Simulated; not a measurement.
# The cost of calculations on ZrSiH3OCl3

ZrSiH3OCl3 has 9 atoms, and is taken here with a charge of +1 and with spin multiplicity 2. A run at the CCSD(T)/def2-SVP level (132 basis functions) finished in 2.2 min, on 4 threads of an Arm Neoverse V2, building on an earlier run.

Neighbour distances: Zr–Cl 2.35 Å, Zr–O 1.90 Å, Si–O 1.68 Å, Si–H 1.49 Å. Single points, computed with an electronic-structure code. Settings: unrestricted; no search from other starts; core potential. Each one ran with 4 threads of an Arm Neoverse V2.
- PBE-D4 (def2-TZVP, 237 functions; started from an earlier run): 15 s; energy −1793.46521 hartree
- PBE0-D4 (def2-TZVP, 237 functions): 34 s; energy −1793.54944 hartree
- r²SCANh-D4 (def2-TZVP, 237 functions; started from an earlier run): 50 s; energy −1794.07105 hartree
- CCSD(T) (def2-SVP, 132 functions; 21 frozen orbitals; started from an earlier run): 2.2 min; energy −1790.93701 hartree, correlation energy −0.99170 hartree

No ratio to PBE-D4/def2-TZVP is drawn for PBE0-D4/def2-TZVP, r²SCANh-D4/def2-TZVP or CCSD(T)/def2-SVP, because of different settings or a start from an earlier run. The T1 diagnostic reaches 0.062, so coupled cluster is less dependable here than usual.

The CCSD(T)/def2-SVP run was launched with `dft run in.yaml --threads 4 --pin off --events-out ev --progress --plain --max-ram 4787MiB`.

Each time is the wall time of a single run on a host shared with other jobs, which makes it rough. The times of the program are those of a development build of December 2026. The results hold for the settings shown, and need not be converged.
